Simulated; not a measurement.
# CH7AlSi2 at 2 levels of theory: results, times and hardware

CH7AlSi2 (SMILES [CH2]1[AlH2-][SiH+][SiH2]1) has 11 atoms, and is taken here as neutral and with spin multiplicity 1. A run at the r²SCAN-D4/def2-SVP level (103 basis functions) needed 1.2 s, on 2 threads of an Intel Xeon 6975P-C (Granite Rapids). Every run below took under ten seconds.

Neighbour distances include: Si–Si 2.37 Å, Al–Si 2.55 Å, Si–C 1.91 Å, Al–C 2.03 Å. Single points, computed with an electronic-structure code. Each one ran with 2 threads of an Intel Xeon 6975P-C (Granite Rapids).

| Method | Basis | Energy (hartree) | HOMO–LUMO gap (eV) | Wall time | Notes |
| --- | --- | --- | --- | --- | --- |
| r²SCAN-D4 | def2-SVP (103 functions) | −863.24713 | 1.29 | 1.2 s | no search from other starts |
| HF | STO-3G (39 functions) | −851.62857 | – | 0.16 s |  |

No ratio is drawn from the two times, since the runs differ in settings.

The r²SCAN-D4/def2-SVP run was launched with `dft run input.yaml --threads 2 --pin off --max-ram 4350MiB --events-out events.jsonl --progress --plain --runs-dir runs`.

Times are wall-clock times, each measured once on a host shared with other jobs, which makes it rough. The program was a development build of December 2026, and later builds may differ in speed. Unless noted, its times include a search for a lower state from other starts. The results hold for the settings shown, and need not be converged.
